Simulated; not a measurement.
Timings for Be7: PBE, PBE0 and more

Be7 has 7 atoms, and is taken here as neutral and with spin multiplicity 3, which need not be its ground state. A run at the PBE0/def2-TZVPD level (154 basis functions) finished in 11 s, on 4 threads of an Arm Neoverse V1.

Neighbour distances: Be–Be 2.06 to 2.11 Å. Single points, run with an electronic-structure code. Settings: def2-TZVPD (154 functions); unrestricted; no search from other starts. Each run used 4 threads of an Arm Neoverse V1.

Method  Energy (hartree)  Wall time  Notes
PBE     −102.78125        7.0 s      started from an earlier run
r²SCAN  −102.92029        23 s       started from an earlier run
PBE0    −102.80200        11 s

No ratio to PBE is drawn for r²SCAN or PBE0, because of different settings or a start from an earlier run. ⟨S²⟩ of the unrestricted determinant reaches 2.29, against 2.00 for a pure spin state.

The PBE0 run was launched with:
    dft run in.yaml --threads 4 --pin off --events-out ev --progress --plain --max-ram 3916MiB

Times are wall-clock times, each measured once on a shared host, where other jobs can slow it. The times of the program are those of a development build of December 2026. Results belong to these settings; their convergence is not shown here.
